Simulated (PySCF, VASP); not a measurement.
# What G₀W₀@PBE0 cost for CHCl2F

The system is CHCl2F in a periodic box. A run at the G₀W₀@PBE0 level (5 atoms, 1×1×1 k mesh) needed 25 s in PySCF, on 2 threads of an Intel Xeon at 2.7 GHz, building on an earlier run.

Cell: 5 atoms, edges of 12.000, 11.000 and 12.000 Å, angles of 90°. Single points, run with PySCF 2.14.0. Settings: Gaussian basis 6-31g* (all-electron); a 1×1×1 k mesh; no spin polarisation; integrals read from an earlier run. Each one ran with 2 threads of an Intel Xeon at 2.7 GHz.

| Method | Gap (eV) | Correlation energy (eV/atom) | Wall time | Notes |
| --- | --- | --- | --- | --- |
| RPA@PBE | – | −4.687 | 28 s | 12 frozen bands; time includes a second solve with a finite-size correction |
| G₀W₀@PBE0 | 13.78 | – | 25 s | 12 frozen bands |

No ratio is drawn from the two times, because of a start from an earlier run. The 13.78 eV of G₀W₀@PBE0 is a quasiparticle gap; its starting point has 9.05 eV.

Cell: 5 atoms, edges of 12.000, 11.000 and 12.000 Å, angles of 90°. Its atoms' positions may differ from those above. Single point with forces, run with VASP 6.6.1. Settings: plane waves to 720 eV with PAW (C, Cl, F, H); a 1×1×1 k mesh; no spin polarisation; RPBE with 1 MPI rank on an Intel Xeon Platinum 8488C (Sapphire Rapids). Result: gap 6.13 eV, largest force 1.648 eV/Å.

The forces show that the atoms are well away from equilibrium.

The G₀W₀@PBE0 run was launched with `OMP_NUM_THREADS=2 python -u run.py > log`.

Each time is the wall time of a single run on a host shared with other jobs, which makes it rough. Gaps lie between the cell's highest filled and lowest empty level on the k mesh. The results hold for the settings shown, and need not be converged.
